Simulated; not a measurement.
What PBE and CCSD(T) cost for C2H4FN

C2H4FN (SMILES CC#N.F) has 8 atoms, and is taken here as neutral and with spin multiplicity 1. A run at the CCSD(T)/def2-TZVPPD level (219 basis functions) needed 63 s, on 4 threads of an Arm Neoverse V1. Every run below took under five minutes.

Neighbour distances: C–N 1.15 Å, C–C 1.45 Å, F–H 0.94 Å, C–H 1.09 Å. No bond of normal length joins HF and C2H3N, which come within 1.76 Å. Single points, computed with an electronic-structure code. Hardware for each run: 4 threads of an Arm Neoverse V1.

Method     Basis                        Energy (hartree)  Correlation energy (hartree)  HOMO–LUMO gap (eV)  Wall time  Notes
PBE-D4     def2-TZVPPD (219 functions)  −233.05156        –                             –                   1.2 s
revPBE-D4  def2-TZVPPD (219 functions)  −233.25576        –                             –                   1.3 s
B97M-V     def2-TZVPPD (219 functions)  −233.26522        –                             –                   5.0 s
r²SCAN-D4  def2-TZVPPD (219 functions)  −233.18932        –                             –                   2.6 s
HF         STO-3G (24 functions)        −228.84700        –                             –                   0.10 s
B3LYP-D4   def2-TZVPPD (219 functions)  −233.32642        –                             –                   1.9 s
HSE06-D4   def2-TZVPPD (219 functions)  −233.04509        –                             –                   1.9 s
PBE0-D4    def2-TZVPPD (219 functions)  −233.05677        –                             9.82                1.7 s
B2PLYP     def2-TZVPPD (219 functions)  −233.15390        –                             –                   3.3 s      4 frozen orbitals
MP2        def2-QZVPPD (387 functions)  −232.91275        −0.84727                      –                   12 s       4 frozen orbitals
CCSD(T)    def2-TZVPPD (219 functions)  −232.89536        −0.83923                      –                   63 s       4 frozen orbitals

With matching settings and hardware, PBE0-D4/def2-TZVPPD took about 1.4 times as long as PBE-D4/def2-TZVPPD, B2PLYP/def2-TZVPPD about 2.7 times and CCSD(T)/def2-TZVPPD about 53 times. No ratio to PBE-D4/def2-TZVPPD is drawn for MP2/def2-QZVPPD, since the runs differ in settings.

The CCSD(T)/def2-TZVPPD run was launched with:
    dft run in.yaml --threads 4 --pin off --events-out ev --progress --plain --max-ram 9574MiB

Each time is the wall time of a single run on a host shared with other jobs, which makes it rough. The times of the program are those of a development build of December 2026. Unless noted, its times include a search for a lower state from other starts. Results belong to these settings; their convergence is not shown here.
